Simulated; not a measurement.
# AlAsNH3S at 11 levels of theory: results, times and hardware

AlAsNH3S (SMILES N[As]1[AlH][S]1) has 7 atoms, and is taken here as neutral and with spin multiplicity 1. A run at the CCSD(T)/def2-TZVPP level (205 basis functions) finished in 2.1 min, on 2 threads of an Arm Neoverse V1.

Neighbour distances include: As–S 2.40 Å, Al–As 2.40 Å, As–N 1.84 Å, Al–S 2.13 Å. Single points, computed with an electronic-structure code. Each run used 2 threads of an Arm Neoverse V1.

| Method | Basis | Energy (hartree) | Correlation energy (hartree) | HOMO–LUMO gap (eV) | Dipole (D) | Wall time | Notes |
| --- | --- | --- | --- | --- | --- | --- | --- |
| LDA | def2-TZVPP (205 functions) | −2926.99461 | – | 2.90 | – | 1.9 s |  |
| BLYP-D4 | def2-TZVPP (205 functions) | −2933.20024 | – | 2.96 | – | 3.3 s |  |
| B97M-V | def2-TZVPP (205 functions) | −2932.57104 | – | 3.36 | – | 14 s |  |
| r²SCAN-D4 | def2-TZVPP (205 functions) | −2933.06073 | – | 3.41 | 1.93 | 8.5 s | also forces |
| HSE06-D4 | def2-TZVPP (205 functions) | −2932.55511 | – | 3.94 | – | 6.0 s |  |
| PBE0-D4 | def2-TZVPP (205 functions) | −2932.56933 | – | 4.70 | – | 5.5 s |  |
| ωB97X-V | def2-TZVPP (205 functions) | −2932.81839 | – | 8.72 | – | 14 s |  |
| PBE-QIDH | def2-TZVPP (205 functions) | −2932.05484 | – | – | – | 9.0 s | 20 frozen orbitals |
| MP2 | def2-QZVPP (376 functions) | −2931.04013 | −1.04266 | – | – | 30 s | 20 frozen orbitals |
| RPA@PBE | def2-TZVPP (205 functions) | −2931.03077 | −1.16298 | – | – | 7.0 s | 20 frozen orbitals |
| CCSD(T) | def2-TZVPP (205 functions) | −2930.71711 | −0.78511 | – | – | 2.1 min | 20 frozen orbitals |

With matching settings and hardware, PBE-QIDH/def2-TZVPP took about 4.6 times as long as LDA/def2-TZVPP, RPA@PBE/def2-TZVPP about 3.6 times and CCSD(T)/def2-TZVPP about 64 times. No ratio to LDA/def2-TZVPP is drawn for r²SCAN-D4/def2-TZVPP or MP2/def2-QZVPP, since the runs differ in settings.

The CCSD(T)/def2-TZVPP run was launched with `dft run in.yaml --threads 2 --pin off --events-out ev --progress --plain --max-ram 4352MiB`.

Times are wall-clock times, each measured once on a shared host, where other jobs can slow it. The times of the program are those of a development build of December 2026. Unless noted, its times include a search for a lower state from other starts. Results belong to these settings; their convergence is not shown here.
